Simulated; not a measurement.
KCl: results and run times by method

The system is a crystal of composition KCl. A relaxation of cell and atoms at the r²SCAN+rVV10 level (8 atoms, 6×6×2 k mesh) took 2.4 min, on 4 threads of an Arm Neoverse V1. Every run below took under five minutes.

Starting cell: 8 atoms, space group P6_3mc, edges of 4.996, 4.996 and 15.456 Å, angles of 90°, 90° and 120°, 41.77 Å³ per atom. Relaxation of cell and atoms, run with an electronic-structure code. Further output: fields on a grid. Settings: plane waves to 500 eV with PAW; a 6×6×2 k mesh; no spin polarisation. r²SCAN+rVV10 took 2.4 min on 4 threads of an Arm Neoverse V1. Result: relaxed volume 36.26 Å³/atom, gap 5.09 eV.

Starting cell: 8 atoms, space group P6_3mc, edges of 4.637, 4.637 and 15.144 Å, angles of 90°, 90° and 120°, 35.24 Å³ per atom. Relaxation of cell and atoms, run with an electronic-structure code. Further output: fields on a grid. Settings: plane waves to 420 eV with PAW; a 6×6×2 k mesh; no spin polarisation. PBEsol took 24 s on 4 threads of an Arm Neoverse V1. Result: relaxed volume 41.77 Å³/atom, gap 4.83 eV.

The r²SCAN+rVV10 run was launched with:
    dft run input.yaml --threads 4 --pin off --max-ram 4608MiB --backend cpu --events-out ev --progress --plain --runs-dir out

Each time is the wall time of a single run on a shared host, where other jobs can slow it. The program was a development build of December 2026, and later builds may differ in speed. Gaps are read on the k mesh, which can miss the band edges. Results belong to these settings; their convergence is not shown here.
